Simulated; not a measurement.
Timings for ZrSiH6O7: PBE, CCSD(T) and more

ZrSiH6O7 has 15 atoms, and is taken here as neutral and with spin multiplicity 1. A run at the CCSD(T)/def2-TZVPP level finished in 29 s, on one NVIDIA H100 GPU and 2 threads of an AMD EPYC 7R13 (Zen 3). Every run below took under a minute.

Neighbour distances: Zr–Si 3.34 Å, Zr–O 1.92 to 1.96 Å, Si–O 1.65 Å, O–H 0.95 to 0.97 Å. Single points, computed with an electronic-structure code. Settings: def2-TZVPP; core potential.

Method     Energy (hartree)  Dipole (D)  Wall time  Hardware                                                Notes
LDA        −862.47988        3.33        2.8 s      8 threads, Intel Xeon Platinum 8488C (Sapphire Rapids)  also forces
PBE-D4     −866.81246        3.23        3.4 s      8 threads, Intel Xeon Platinum 8488C (Sapphire Rapids)  also forces
B97M-V     −867.26354        3.24        10 s       8 threads, Intel Xeon Platinum 8488C (Sapphire Rapids)  also forces
r²SCAN-D4  −867.24639        3.28        5.7 s      8 threads, Intel Xeon Platinum 8488C (Sapphire Rapids)  also forces
B3LYP-D4   −867.55053        3.33        7.8 s      8 threads, Intel Xeon Platinum 8488C (Sapphire Rapids)  also forces
PBE0-D4    −866.80282        3.33        7.2 s      8 threads, Intel Xeon Platinum 8488C (Sapphire Rapids)  also forces
ωB97M-V    −867.24866        3.37        14 s       8 threads, Intel Xeon Platinum 8488C (Sapphire Rapids)  also forces
B2PLYP     −866.96565        –           9.8 s      8 threads, Intel Xeon Platinum 8488C (Sapphire Rapids)
MP2        −865.91991        –           7.8 s      8 threads, Intel Xeon Platinum 8488C (Sapphire Rapids)
CCSD(T)    −866.00432        –           29 s       1 × NVIDIA H100 + 2 threads, AMD EPYC 7R13 (Zen 3)

On like hardware and at like settings, r²SCAN-D4 took about 1.7 times as long as PBE-D4, and ωB97M-V about 4.1 times. No ratio to PBE-D4 is drawn for B2PLYP, MP2 or CCSD(T), since the runs differ in hardware or settings.

The MP2 run was launched with:
    dft run input.yaml --threads 8 --pin off --max-ram 18432MiB --backend cpu --events-out ev --progress --plain --runs-dir out

Times are wall-clock times, each measured once on a host shared with other jobs, which makes it rough. Other jobs may have used the GPU too. The program was a development build of December 2026, and later builds may differ in speed. Unless noted, its times include a search for a lower state from other starts. Results belong to these settings; their convergence is not shown here.
